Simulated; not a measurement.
# What PBE and CCSD(T) cost for C4H7F

C4H7F (SMILES CC(C)=CF) has 12 atoms, and is taken here as neutral and with spin multiplicity 1. A run at the CCSD(T)/def2-TZVPP level (253 basis functions) needed 84 s, on 4 threads of an Intel Xeon Platinum 8488C (Sapphire Rapids). Every run below took under five minutes.

Neighbour distances: C–F 1.34 Å, C–C 1.32 to 1.49 Å, C–H 1.08 to 1.09 Å. Single points, run with an electronic-structure code. Hardware for each run: 4 threads of an Intel Xeon Platinum 8488C (Sapphire Rapids).

| Method | Basis | Energy (hartree) | Correlation energy (hartree) | HOMO–LUMO gap (eV) | Dipole (D) | Wall time | Notes |
| --- | --- | --- | --- | --- | --- | --- | --- |
| PBE-D4 | def2-TZVPP (253 functions) | −256.25896 | – | 5.38 | 1.49 | 1.6 s | also forces |
| r²SCAN-D4 | def2-TZVPP (253 functions) | −256.42595 | – | 5.84 | 1.58 | 2.5 s | also forces |
| PBE0-D4 | def2-TZVPP (253 functions) | −256.28056 | – | 7.61 | – | 1.8 s |  |
| ωB97M-V | def2-TZVPP (253 functions) | −256.45454 | – | 11.82 | 1.62 | 6.0 s | also forces |
| ωB97X-V | def2-TZVPP (253 functions) | −256.48483 | – | 12.17 | – | 4.1 s |  |
| B2PLYP | def2-TZVPP (253 functions) | −256.36192 | – | – | – | 3.5 s | 5 frozen orbitals |
| MP2 | def2-QZVPP (495 functions) | −256.06700 | −0.98822 | – | – | 18 s | 5 frozen orbitals |
| CCSD(T) | def2-TZVPP (253 functions) | −256.06517 | −0.99799 | – | – | 84 s | 5 frozen orbitals |

With matching settings and hardware, r²SCAN-D4/def2-TZVPP took about 1.5 times as long as PBE-D4/def2-TZVPP, and ωB97M-V/def2-TZVPP about 3.8 times. No ratio to PBE-D4/def2-TZVPP is drawn for the other higher levels, since the runs differ in settings.

The CCSD(T)/def2-TZVPP run was launched with `dft run in.yaml --threads 4 --pin off --events-out ev --progress --plain --max-ram 10444MiB`.

Times are wall-clock times, each measured once on a host shared with other jobs, which makes it rough. The program was a development build of December 2026, and later builds may differ in speed. Unless noted, its times include a search for a lower state from other starts. Results belong to these settings; their convergence is not shown here.
